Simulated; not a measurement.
# CHPSi at 13 levels of theory: results, times and hardware

CHPSi has 4 atoms, and is taken here as neutral and with spin multiplicity 3, which need not be its ground state. A run at the CCSDT(Q)/cc-pVDZ level (55 basis functions) took 3.5 min, on 1 thread of an Intel Xeon at 2.5 GHz. Every run below took under five minutes.

Neighbour distances: C–P 1.66 Å, Si–C 1.73 Å, P–H 1.43 Å. Single points, run with an electronic-structure code. Each run used 1 thread of an Intel Xeon at 2.5 GHz.

| Method | Basis | Energy (hartree) | Correlation energy (hartree) | Wall time | Notes |
| --- | --- | --- | --- | --- | --- |
| PBE | cc-pVDZ (55 functions) | −669.05656 | – | 8.5 s | unrestricted |
| B97M-V | cc-pVDZ (55 functions) | −669.25490 | – | 9.5 s | unrestricted |
| r²SCAN | cc-pVDZ (55 functions) | −669.33412 | – | 8.0 s | unrestricted |
| HF | cc-pVDZ (55 functions) | −667.99821 | – | 11 s | unrestricted |
| B3LYP | cc-pVDZ (55 functions) | −669.44519 | – | 4.6 s | unrestricted |
| PBE0 | cc-pVDZ (55 functions) | −669.10795 | – | 4.8 s | unrestricted |
| ωB97M-V | cc-pVDZ (55 functions) | −669.35227 | – | 19 s | unrestricted |
| B2PLYP | cc-pVDZ (55 functions) | −669.10740 | – | 6.5 s | 11 frozen orbitals; unrestricted |
| MP2 | 6-31G* (55 functions) | −668.21774 | −0.25730 | 7.0 s | 11 frozen orbitals; unrestricted |
| RPA@PBE | cc-pVDZ (55 functions) | −668.48665 | −0.52768 | 14 s | 11 frozen orbitals; unrestricted |
| SC-NEVPT2(10,10) | cc-pVDZ (55 functions) | −668.28317 | – | 47 s | frozen core; restricted open-shell |
| CCSD(T) | cc-pVDZ (55 functions) | −668.33807 | −0.33986 | 38 s | 11 frozen orbitals; unrestricted |
| CCSDT(Q) | cc-pVDZ (55 functions) | −668.34216 | −0.34395 | 3.5 min | 11 frozen orbitals; unrestricted |

No ratio to PBE/cc-pVDZ is drawn for the higher levels, because of different settings or searches for a lower state. ⟨S²⟩ of the unrestricted determinant reaches 2.19, against 2.00 for a pure spin state. CCSDT(Q)/cc-pVDZ lies 4.09 millihartree below CCSD(T)/cc-pVDZ. The T1 diagnostic reaches 0.052, so coupled cluster is less dependable here than usual.

The CCSDT(Q)/cc-pVDZ run was launched with `dft run in.yaml --threads 1 --pin off --events-out ev --progress --plain --max-ram 2393MiB`.

Each time is the wall time of a single run on a shared host, where other jobs can slow it. The times of the program are those of a development build of December 2026. Unless noted, its times include a search for a lower state from other starts. The results hold for the settings shown, and need not be converged.
